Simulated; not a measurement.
# C2H6AlI at 2 levels of theory: results, times and hardware

C2H6AlI has 10 atoms, and is taken here as neutral and with spin multiplicity 1. A run at the r²SCAN-D4/def2-SVP level (102 basis functions) needed 2.1 s, on 2 threads of an Arm Neoverse V1.

Neighbour distances include: Al–I 2.86 Å, Al–C 1.98 Å, C–C 1.22 Å, I–H 1.64 Å. No bond of normal length joins its 5 pieces, which come within 0.78 Å. Single points, run with an electronic-structure code. Each one ran with 2 threads of an Arm Neoverse V1.

| Method | Basis | Energy (hartree) | Wall time | Notes |
| --- | --- | --- | --- | --- |
| r²SCAN-D4 | def2-SVP (102 functions) | −619.66913 | 2.1 s | no search from other starts; core potential |
| HF | STO-3G (52 functions) | −7167.74310 | 0.38 s |  |

No ratio is drawn from the two times, since the runs differ in settings.

The r²SCAN-D4/def2-SVP run was launched with `dft run input.yaml --threads 2 --pin off --max-ram 4350MiB --events-out events.jsonl --progress --plain --runs-dir runs`.

Each time is the wall time of a single run on a host shared with other jobs, which makes it rough. The program was a development build of December 2026, and later builds may differ in speed. Unless noted, its times include a search for a lower state from other starts. Results belong to these settings; their convergence is not shown here.
